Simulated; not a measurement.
# The cost of calculations on MnGa26As27

The system is a supercell of composition MnGa26As27. A run at the HSE06 level (54 atoms, 1×1×1 shifted k mesh) finished in 76 s, on one NVIDIA H100 GPU and 4 threads of an AMD EPYC 7R13 (Zen 3), building on an earlier run.

Cell: 54 atoms, edges of 12.017 Å, angles of 60°, 22.72 Å³ per atom. Single points with forces, computed with an electronic-structure code. Settings: spin-polarised; total moment held. Each one ran with one NVIDIA H100 GPU and 4 threads of an AMD EPYC 7R13 (Zen 3).
- r²SCAN (plane waves to 500 eV with PAW (an earlier set); 2×2×2 shifted mesh): 17 s; no gap, largest force 0.433 eV/Å, net moment 4.00 μB
- HSE06 (plane waves to 420 eV with PAW (an earlier set); 1×1×1 shifted mesh; started from an earlier run; also populations, field gradients and analysis of states): 76 s; largest force 0.801 eV/Å

No ratio is drawn from the two times, since the runs differ in settings. At one k point in this cell, the results of HSE06 may be off.

Each time is the wall time of a single run on a host shared with other jobs, which makes it rough. Other jobs may have used the GPU too. The program was a development build of December 2026, and later builds may differ in speed. With spin, its times can include a search for a lower state. Some runs may not have reached the lowest state. Results belong to these settings; their convergence is not shown here.
